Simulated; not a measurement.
# GaAlH3O2: results and run times by method

GaAlH3O2 (SMILES [OH2+][AlH][O][Ga]) has 7 atoms, and is taken here with a charge of +1 and with spin multiplicity 1. A run at the CCSD(T)/def2-TZVP level (165 basis functions) took 14 s, on 2 threads of an Intel Xeon 6975P-C (Granite Rapids). Every run below took under a minute.

Neighbour distances: Ga–O 1.96 Å, Al–O 1.63 to 1.84 Å, Al–H 1.49 Å, O–H 0.97 Å. Single points, computed with an electronic-structure code. Hardware for each run: 2 threads of an Intel Xeon 6975P-C (Granite Rapids).

| Method | Basis | Energy (hartree) | HOMO–LUMO gap (eV) | Wall time | Notes |
| --- | --- | --- | --- | --- | --- |
| r²SCAN-D4 | def2-SVP (93 functions) | −2318.85626 | 5.16 | 0.93 s | no search from other starts |
| HF | STO-3G (40 functions) | −2289.23195 | – | 1.2 s |  |

No ratio is drawn from the two times, since the runs differ in settings.

Another geometry was used too. Neighbour distances: Ga–O 1.92 Å, Al–O 1.67 to 1.92 Å, Al–H 1.56 Å, O–H 0.98 Å. Single point, computed with an electronic-structure code. Settings: def2-TZVP (165 functions). CCSD(T) (16 frozen orbitals) took 14 s on 2 threads of an Intel Xeon 6975P-C (Granite Rapids). Result: energy −2317.40334 hartree, correlation energy −0.77954 hartree.

The CCSD(T)/def2-TZVP run was launched with `dft run input.yaml --threads 2 --pin off --max-ram 4350MiB --events-out events.jsonl --progress --plain --runs-dir runs`.

Times are wall-clock times, each measured once on a shared host, where other jobs can slow it. The program was a development build of December 2026, and later builds may differ in speed. Unless noted, its times include a search for a lower state from other starts. Results belong to these settings; their convergence is not shown here.
